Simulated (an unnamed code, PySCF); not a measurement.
# HfH3O3F: results and run times by method

HfH3O3F (SMILES [OH][Hf]([OH])([OH])[F]) has 8 atoms, and is taken here as neutral and with spin multiplicity 1. A run at the CCSD(T)/def2-TZVPP level (222 basis functions) took 2.5 min in the unnamed code, on 4 threads of an Arm Neoverse V2.

Neighbour distances: Hf–F 1.92 Å, Hf–O 1.92 Å, O–H 0.95 Å. Single points, run with the unnamed code. Settings: core potential. Hardware for each run: 4 threads of an Arm Neoverse V2.

| Method | Basis | Energy (hartree) | Correlation energy (hartree) | HOMO–LUMO gap (eV) | Dipole (D) | Wall time | Notes |
| --- | --- | --- | --- | --- | --- | --- | --- |
| LDA | def2-TZVPP (222 functions) | −373.42970 | – | 6.49 | – | 0.90 s |  |
| revPBE-D4 | def2-TZVPP (222 functions) | −375.74122 | – | 6.41 | – | 1.5 s |  |
| B97M-V | def2-TZVPP (222 functions) | −375.69164 | – | 6.95 | – | 7.0 s |  |
| r²SCAN-D4 | def2-TZVPP (222 functions) | −375.67015 | – | 7.40 | 3.03 | 3.4 s | also forces |
| CAM-B3LYP-D4 | def2-TZVPP (222 functions) | −375.67137 | – | 10.96 | – | 2.1 s |  |
| HSE06-D4 | def2-TZVPP (222 functions) | −375.42895 | – | 8.08 | – | 2.1 s |  |
| PBE0-D4 | def2-TZVPP (222 functions) | −375.44457 | – | 8.84 | – | 1.9 s |  |
| PBE-QIDH | def2-TZVPP (222 functions) | −375.32364 | – | – | – | 3.7 s | 4 frozen orbitals |
| MP2 | def2-QZVPP (399 functions) | −375.16198 | −1.43301 | – | – | 9.0 s | 4 frozen orbitals |
| RPA@PBE | def2-TZVPP (222 functions) | −375.56211 | −1.92927 | – | – | 4.2 s | 4 frozen orbitals |
| CCSD(T) | def2-TZVPP (222 functions) | −375.05353 | −1.34088 | – | – | 2.5 min | 4 frozen orbitals |

On like hardware and at like settings, PBE-QIDH/def2-TZVPP took about 2.5 times as long as revPBE-D4/def2-TZVPP, RPA@PBE/def2-TZVPP about 2.8 times and CCSD(T)/def2-TZVPP about 99 times. No ratio to revPBE-D4/def2-TZVPP is drawn for r²SCAN-D4/def2-TZVPP or MP2/def2-QZVPP, since the runs differ in settings.

Another geometry was used too. Neighbour distances: Hf–F 1.93 Å, Hf–O 1.92 Å, O–H 0.95 Å. Single points, computed with PySCF 2.14.0. Settings: density fitting; core potential. Each one ran with 2 threads of an Intel Xeon at 2.5 GHz (Skylake/Cascade Lake).

| Method | Basis | Energy (hartree) | Correlation energy (hartree) | HOMO–LUMO gap (eV) | Dipole (D) | Notes |
| --- | --- | --- | --- | --- | --- | --- |
| PBE-D4 | def2-TZVPP (222 functions) | −375.48597 | – | 6.35 | 2.83 |  |
| r²SCAN-D4 | def2-TZVPP (222 functions) | −375.66998 | – | 7.34 | 2.88 |  |
| B3LYP-D4 | def2-TZVPP (222 functions) | −375.82218 | – | 8.15 | 2.92 |  |
| PBE-QIDH | def2-TZVPP (222 functions) | −375.32321 | – | – | – | 4 frozen orbitals |
| MP2 | def2-QZVPP (399 functions) | −375.16186 | −1.43295 | – | – | 4 frozen orbitals |
| CCSD(T) | def2-SVP (103 functions) | −374.28865 | −1.00887 | – | – | 4 frozen orbitals |

The CCSD(T)/def2-TZVPP run was launched with `dft run in.yaml --threads 4 --pin off --events-out ev --progress --plain --max-ram 10444MiB`.

Times are wall-clock times, each measured once on a shared host, where other jobs can slow it. The times of the unnamed code are those of a development build of December 2026. Unless noted, its times include a search for a lower state from other starts. The results hold for the settings shown, and need not be converged.
